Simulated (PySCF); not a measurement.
C5H4ClFNO2 at 3 levels of theory: results, times and hardware

C5H4ClFNO2 (SMILES N#CC(F)C(CCl)C(=O)[O-]) has 14 atoms, and is taken here with a charge of −1 and with spin multiplicity 1. An NMR calculation at the PBE0/pcSseg-1 level (197 basis functions) finished in 39 s in PySCF, on 1 thread of an Arm Neoverse V1. Every run below took under a minute.

Neighbour distances include: C–Cl 1.80 Å, C–F 1.40 Å, C–O 1.22 to 1.23 Å, C–N 1.14 Å. NMR calculations, run with PySCF 2.14.0 (with in-house routines). Settings: density fitting. Each run used 1 thread of an Arm Neoverse V1.

Method  Basis                     Mean C shielding (ppm)  Mean H shielding (ppm)  HOMO–LUMO gap (eV)  Wall time  Notes
BLYP    pcSseg-1 (197 functions)  77.7                    26.84                   3.90                23 s       continuum solvent, dichloromethane
PBE     6-31G* (152 functions)    103.3                   27.66                   3.34                40 s       also field gradients and a triplet excitation
PBE0    pcSseg-1 (197 functions)  88.5                    26.98                   5.99                39 s       also field gradients and fields on a grid

No ratio to PBE/6-31G* is drawn for PBE0/pcSseg-1, since the runs differ in settings.

Each time is the wall time of a single run on a shared host, where other jobs can slow it. The results hold for the settings shown, and need not be converged.
